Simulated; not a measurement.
How long does CCSD(T) take for C4H3BrCl2?

C4H3BrCl2 (SMILES ClC(Cl)C1C=C1Br) has 10 atoms, and is taken here as neutral and with spin multiplicity 1. A run at the CCSD(T)/def2-SVP level (139 basis functions) finished in 26 s, on 4 threads of an Arm Neoverse V1.

Neighbour distances: C–Br 1.84 Å, C–Cl 1.80 Å, C–C 1.30 to 1.52 Å, C–H 1.09 to 1.10 Å. Single points, computed with an electronic-structure code. Each one ran with 4 threads of an Arm Neoverse V1.

Method   Basis                       Energy (hartree)  Correlation energy (hartree)  Wall time  Notes
MP2      def2-TZVPP (298 functions)  −3645.90026       −1.29619                      9.6 s      23 frozen orbitals
CCSD(T)  def2-SVP (139 functions)    −3644.91171       −1.11280                      26 s       23 frozen orbitals

No ratio is drawn from the two times, since the runs differ in settings.

Another geometry was used too. Neighbour distances: C–Br 1.84 Å, C–Cl 1.78 Å, C–C 1.30 to 1.52 Å, C–H 1.06 to 1.09 Å. Single point, run with an electronic-structure code. Settings: def2-SVP (139 functions); no search from other starts. r²SCAN-D4 took 2.1 s on 4 threads of an Arm Neoverse V1. Result: energy −3647.82047 hartree.

The CCSD(T)/def2-SVP run was launched with:
    dft run input.yaml --threads 4 --pin off --max-ram 7830MiB --events-out events.jsonl --progress --plain --runs-dir runs

Each time is the wall time of a single run on a shared host, where other jobs can slow it. The times of the program are those of a development build of December 2026. Unless noted, its times include a search for a lower state from other starts. Results belong to these settings; their convergence is not shown here.
